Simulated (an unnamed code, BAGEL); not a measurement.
# What HF and PBE0 cost for CH6AlNS

CH6AlNS has 10 atoms, and is taken here with a charge of +1 and with spin multiplicity 2. A run at the PBE0/aug-cc-pVQZ level (604 basis functions) finished in 2.3 min in the unnamed code, on 4 threads of an Intel Xeon Platinum 8259CL (Cascade Lake).

Neighbour distances include: Al–S 2.17 Å, C–S 1.83 Å, C–N 1.44 Å, Al–H 1.58 to 1.59 Å. Single point, run with the unnamed code. Settings: aug-cc-pVQZ (604 functions); unrestricted. PBE0 took 2.3 min on 4 threads of an Intel Xeon Platinum 8259CL (Cascade Lake). Result: energy −736.47785 hartree.

The geometry is the same as above. Single point, run with BAGEL 1.2.2. Settings: 6-31G* (76 functions); unrestricted; density fitting with qzvpp-jkfit. HF took 7.2 s on 1 thread of an Arm Neoverse N1. Result: energy −734.92559 hartree.

The PBE0/aug-cc-pVQZ run was launched with `dft run input.yaml --threads 4 --pin off --max-ram 10800MiB --backend cpu --events-out ev --progress --plain --runs-dir out`.

Each time is the wall time of a single run on a host shared with other jobs, which makes it rough. The times of the unnamed code are those of a development build of December 2026. Unless noted, its times include a search for a lower state from other starts. The results hold for the settings shown, and need not be converged.
